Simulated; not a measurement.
C6H8CuNSe at 6 levels of theory: results, times and hardware

C6H8CuNSe has 17 atoms, and is taken here as neutral and with spin multiplicity 3, which need not be its ground state. A run at the MP2/def2-SVP level (201 basis functions) needed 13 s, on 4 threads of an Arm Neoverse V1, building on an earlier run. Every run below took under a minute.

Neighbour distances include: Cu–Se 2.25 Å, C–Se 1.97 Å, Cu–N 1.85 Å, C–N 1.41 Å. Single points, computed with an electronic-structure code. Settings: unrestricted; no search from other starts. Each one ran with 4 threads of an Arm Neoverse V1.

Method     Basis                     Energy (hartree)  Correlation energy (hartree)  Wall time  Notes
PBE-D4     def2-SVP (201 functions)  −4328.55566       –                             7.5 s      started from an earlier run
r²SCAN-D4  def2-SVP (201 functions)  −4329.33202       –                             20 s       started from an earlier run
HF         STO-3G (79 functions)     −4276.90411       –                             5.5 s
PBE0-D4    def2-SVP (201 functions)  −4328.64826       –                             14 s       started from an earlier run
B2PLYP     def2-SVP (201 functions)  −4328.44862       –                             25 s       25 frozen orbitals; started from an earlier run
MP2        def2-SVP (201 functions)  −4325.77932       −1.47909                      13 s       25 frozen orbitals; started from an earlier run

No ratio to PBE-D4/def2-SVP is drawn for the higher levels, because of a start from an earlier run. ⟨S²⟩ of the unrestricted determinant reaches 3.65, against 2.00 for a pure spin state.

The MP2/def2-SVP run was launched with:
    dft run in.yaml --threads 4 --pin off --events-out ev --progress --plain --max-ram 4787MiB

Times are wall-clock times, each measured once on a shared host, where other jobs can slow it. The program was a development build of December 2026, and later builds may differ in speed. The results hold for the settings shown, and need not be converged.
